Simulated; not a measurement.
# C2HBGe: results and run times by method

C2HBGe has 5 atoms, and is taken here as neutral and with spin multiplicity 3, which need not be its ground state. A run at the r²SCAN-D4/def2-SVP level (79 basis functions) needed 52 s, on 1 thread of an AMD EPYC (Zen 3). Every run below took under a minute.

Neighbour distances: Ge–C 1.98 to 2.04 Å, C–C 1.30 Å, C–H 1.07 Å. No bond of normal length joins C2HGe and B, which come within 109.65 Å. Single points, run with an electronic-structure code. Settings: unrestricted. Each one ran with 1 thread of an AMD EPYC (Zen 3).

| Method | Basis | Energy (hartree) | Wall time | Notes |
| --- | --- | --- | --- | --- |
| r²SCAN-D4 | def2-SVP (79 functions) | −2177.91423 | 52 s | no search from other starts |
| HF | STO-3G (34 functions) | −2151.11183 | 8.4 s |  |

No cost ratio is given, since the runs differ in settings. ⟨S²⟩ of the unrestricted determinant reaches 2.16, against 2.00 for a pure spin state. A busy host probably lengthened the run of HF/STO-3G.

The r²SCAN-D4/def2-SVP run was launched with `dft run input.yaml --threads 1 --pin off --max-ram 2610MiB --events-out events.jsonl --progress --plain --runs-dir runs`.

Each time is the wall time of a single run on a host shared with other jobs, which makes it rough. The times of the program are those of a development build of December 2026. Unless noted, its times include a search for a lower state from other starts. Results belong to these settings; their convergence is not shown here.
